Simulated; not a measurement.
# C13H14Hf: results and run times by method

C13H14Hf has 28 atoms, and is taken here with a charge of +1 and with spin multiplicity 2. A run at the PBE0-D4/def2-SVP level (284 basis functions) needed 11 min, on 4 threads of an Arm Neoverse V1.

Neighbour distances: Hf–C 2.32 to 2.52 Å, C–C 1.43 to 1.50 Å, C–H 1.10 to 1.11 Å. Single points, run with an electronic-structure code. Settings: def2-SVP (284 functions); unrestricted; no search from other starts; core potential. Each run used 4 threads of an Arm Neoverse V1.
- PBE-D4 (started from an earlier run): 71 s; energy −550.65801 hartree
- r²SCAN-D4 (started from an earlier run): 2.9 min; energy −550.99754 hartree
- PBE0-D4: 11 min; energy −550.68540 hartree

No ratio to PBE-D4 is drawn for r²SCAN-D4 or PBE0-D4, because of different settings or a start from an earlier run.

The PBE0-D4 run was launched with `dft run in.yaml --threads 4 --pin off --events-out ev --progress --plain --max-ram 6963MiB`.

Times are wall-clock times, each measured once on a host shared with other jobs, which makes it rough. The program was a development build of December 2026, and later builds may differ in speed. Results belong to these settings; their convergence is not shown here.
